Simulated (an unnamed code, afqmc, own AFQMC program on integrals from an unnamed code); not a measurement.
# Timings for C3H8AlClO: PBE, CCSD(T) and more

C3H8AlClO has 14 atoms, and is taken here as neutral and with spin multiplicity 1. A run at the CCSD(T)/def2-TZVPP level (320 basis functions) needed 5.5 s in the unnamed code, on one NVIDIA H100 GPU and 1 thread of an AMD EPYC 7R13 (Zen 3).

Neighbour distances include: Al–Cl 2.12 Å, Al–O 1.70 Å, Al–C 1.96 Å, C–C 1.53 Å. Single points, computed with the unnamed code. Each run used one NVIDIA H100 GPU and 1 thread of an AMD EPYC 7R13 (Zen 3).

| Method | Basis | Energy (hartree) | Correlation energy (hartree) | Wall time | Notes |
| --- | --- | --- | --- | --- | --- |
| PBE | def2-TZVP (246 functions) | −896.64616 | – | 3.0 s | unrestricted |
| r²SCAN | def2-TZVP (246 functions) | −897.05714 | – | 4.5 s | unrestricted |
| HF | def2-SVP (132 functions) | −894.31661 | – | 2.2 s | unrestricted |
| B3LYP | def2-TZVP (246 functions) | −897.26962 | – | 2.8 s | unrestricted |
| PBE0 | def2-TZVP (246 functions) | −896.72999 | – | 3.5 s | unrestricted |
| ωB97M-V | def2-TZVP (246 functions) | −897.09521 | – | 4.9 s | unrestricted |
| B2PLYP | def2-TZVP (246 functions) | −896.80977 | – | 3.6 s | 14 frozen orbitals; unrestricted |
| MP2 | def2-QZVPP (608 functions) | −895.92652 | −1.11359 | 7.0 s | 14 frozen orbitals |
| CCSD(T) | def2-TZVPP (320 functions) | −895.91643 | −1.13256 | 5.5 s | 14 frozen orbitals |

No ratio to PBE/def2-TZVP is drawn for the higher levels, because of different settings or searches for a lower state.

The geometry is the same as above. Single point, computed with afqmc (an in-house AFQMC program). Settings: def2-SVP (132 functions); 36 correlated electrons; integrals made beforehand. AFQMC/CISD (phaseless, with the CISD trial state; statistical error 0.36 millihartree) result: energy −895.21737 hartree.

The CCSD(T)/def2-TZVPP run was launched with `dft run in.yaml --threads 1 --pin off --events-out ev --progress --plain --max-ram 24576MiB --backend cuda --devices 0, --max-vram 18GiB`.

Times are wall-clock times, each measured once on a host shared with other jobs, which makes it rough. Other jobs may have used the GPU too. The times of the unnamed code are those of a development build of December 2026. Unless noted, its times include a search for a lower state from other starts. The results hold for the settings shown, and need not be converged.
